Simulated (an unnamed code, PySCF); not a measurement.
# How long does PBE0 take for C3H8N2Si?

C3H8N2Si (SMILES [SiH3]C1C=NNC1) has 14 atoms, and is taken here as neutral and with spin multiplicity 1. An NMR calculation at the PBE0/pcSseg-1 level (149 basis functions) finished in 29 s in PySCF, on 1 thread of an Arm Neoverse N1.

Neighbour distances include: Si–C 1.91 Å, N–N 1.36 Å, C–N 1.27 to 1.47 Å, C–C 1.50 to 1.54 Å. Single points, computed with the unnamed code. Hardware for each run: 2 threads of an Intel Xeon at 2.7 GHz.

| Method | Basis | Energy (hartree) | Notes |
| --- | --- | --- | --- |
| r²SCAN-D4 | def2-SVP (128 functions) | −517.65483 | no search from other starts |
| HF | STO-3G (42 functions) | −509.92967 |  |

Neighbour distances include: Si–C 1.91 Å, N–N 1.36 Å, C–N 1.27 to 1.47 Å, C–C 1.50 to 1.54 Å. NMR calculation with field gradients, run with PySCF 2.14.0 (with in-house routines). Settings: pcSseg-1 (149 functions); density fitting. PBE0 took 29 s on 1 thread of an Arm Neoverse N1. Result: mean C shielding 112.4 ppm, mean H shielding 27.67 ppm, HOMO–LUMO gap 6.21 eV.

The r²SCAN-D4/def2-SVP run was launched with `dft run input.yaml --threads 2 --pin off --max-ram 4350MiB --events-out events.jsonl --progress --plain --runs-dir runs`.

Times are wall-clock times, each measured once on a shared host, where other jobs can slow it. The unnamed code was a development build of December 2026. Results belong to these settings; their convergence is not shown here.
